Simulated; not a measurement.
# SiPH3O: results and run times by method

SiPH3O has 6 atoms, and is taken here with a charge of −1 and with spin multiplicity 2. A run at the r²SCAN-D4/def2-SVPD level (95 basis functions) took 2.5 s, on 2 threads of an Arm Neoverse V2.

Neighbour distances: Si–P 2.08 Å, Si–H 1.50 Å, O–H 0.96 to 0.99 Å. No bond of normal length joins H2O and SiPH, which come within 2.20 Å. Single points, run with an electronic-structure code. Settings: unrestricted. Each run used 2 threads of an Arm Neoverse V2.
- r²SCAN-D4 (def2-SVPD, 95 functions; no search from other starts): 2.5 s; energy −707.52823 hartree
- HF (STO-3G, 26 functions): 0.18 s; energy −697.78155 hartree

No ratio is drawn from the two times, since the runs differ in settings. ⟨S²⟩ of the unrestricted determinant reaches 1.19, against 0.75 for a pure spin state.

The r²SCAN-D4/def2-SVPD run was launched with `dft run input.yaml --threads 2 --pin off --max-ram 4350MiB --events-out events.jsonl --progress --plain --runs-dir runs`.

Times are wall-clock times, each measured once on a host shared with other jobs, which makes it rough. The program was a development build of December 2026, and later builds may differ in speed. Unless noted, its times include a search for a lower state from other starts. Results belong to these settings; their convergence is not shown here.
